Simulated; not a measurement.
# What PBE and CCSD(T) cost for C2H8N

C2H8N (SMILES C[NH2+]C) has 11 atoms, and is taken here with a charge of +1 and with spin multiplicity 3, which need not be its ground state. A run at the CCSD(T)/def2-SVP level (82 basis functions) needed 1.8 min, on 1 thread of an Arm Neoverse V2. Every run below took under five minutes.

Neighbour distances: C–N 1.49 Å, N–H 1.02 Å, C–H 1.09 Å. Single points, computed with an electronic-structure code. Settings: def2-SVP (82 functions); unrestricted. Hardware for each run: 1 thread of an Arm Neoverse V2.

| Method | Energy (hartree) | Correlation energy (hartree) | Wall time | Notes |
| --- | --- | --- | --- | --- |
| BLYP | −134.98371 | – | 26 s |  |
| PBE | −134.87637 | – | 28 s |  |
| r²SCAN | −134.96273 | – | 79 s |  |
| HF | −134.09573 | – | 20 s |  |
| B3LYP | −135.04889 | – | 40 s |  |
| HSE06 | −134.86887 | – | 46 s |  |
| ωB97M-V | −134.93213 | – | 4.7 min |  |
| PBE-QIDH | −134.79495 | – | 22 s | 3 frozen orbitals |
| MP2 | −134.55582 | −0.46009 | 18 s | 3 frozen orbitals |
| RPA@PBE | −134.89465 | −0.85655 | 51 s | 3 frozen orbitals |
| CCSD(T) | −134.62339 | −0.52766 | 1.8 min | 3 frozen orbitals |

No ratio to PBE is drawn for the higher levels, because of different settings or searches for a lower state. MP2 gives 87 % of the correlation energy of CCSD(T). The T1 diagnostic reaches 0.049, so coupled cluster is less dependable here than usual.

The CCSD(T) run was launched with `dft run molecule.yaml --threads 1 --pin off --max-ram 2610MiB --events-out events.jsonl --progress --plain --runs-dir runs`.

Times are wall-clock times, each measured once on a host shared with other jobs, which makes it rough. The program was a development build of December 2026, and later builds may differ in speed. Unless noted, its times include a search for a lower state from other starts. The results hold for the settings shown, and need not be converged.
